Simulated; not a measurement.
# Timings for Si53F: PBE, HSE06 and more

The system is a supercell of composition Si53F with a charge of −1 per cell. A run at the HSE06 level (54 atoms, 1×1×1 shifted k mesh) needed 92 s, on 8 threads of an Arm Neoverse V2, building on an earlier run. Every run below took under five minutes.

Cell: 54 atoms, edges of 11.603 Å, angles of 60°, 20.46 Å³ per atom. Single points with forces, run with an electronic-structure code. Settings: no spin polarisation. Hardware for each run: 8 threads of an Arm Neoverse V2.

| Method | Basis | k mesh | Gap (eV) | Largest force (eV/Å) | Wall time | Notes |
| --- | --- | --- | --- | --- | --- | --- |
| PBE | PAW (an earlier set), 420 eV | 2×2×2 shifted | 0.16 | 0.039 | 13 s | started from an earlier run; also populations and analysis of states |
| r²SCAN | PAW (an earlier set), 500 eV | 2×2×2 shifted | 0.16 | 0.626 | 50 s |  |
| HSE06 | PAW (an earlier set), 420 eV | 1×1×1 shifted | 0.32 | 0.836 | 92 s | started from an earlier run; also populations and analysis of states |

No ratio to PBE is drawn for r²SCAN or HSE06, since the runs differ in settings. At one k point in this cell, the results of HSE06 may be off.

The HSE06 run was launched with `dft run input.yaml --threads 8 --pin off --max-ram 18841MiB --backend cpu --events-out ev --progress --plain --runs-dir out`.

Times are wall-clock times, each measured once on a shared host, where other jobs can slow it. The program was a development build of December 2026, and later builds may differ in speed. Gaps lie between the cell's highest filled and lowest empty level on the k mesh. Results belong to these settings; their convergence is not shown here.
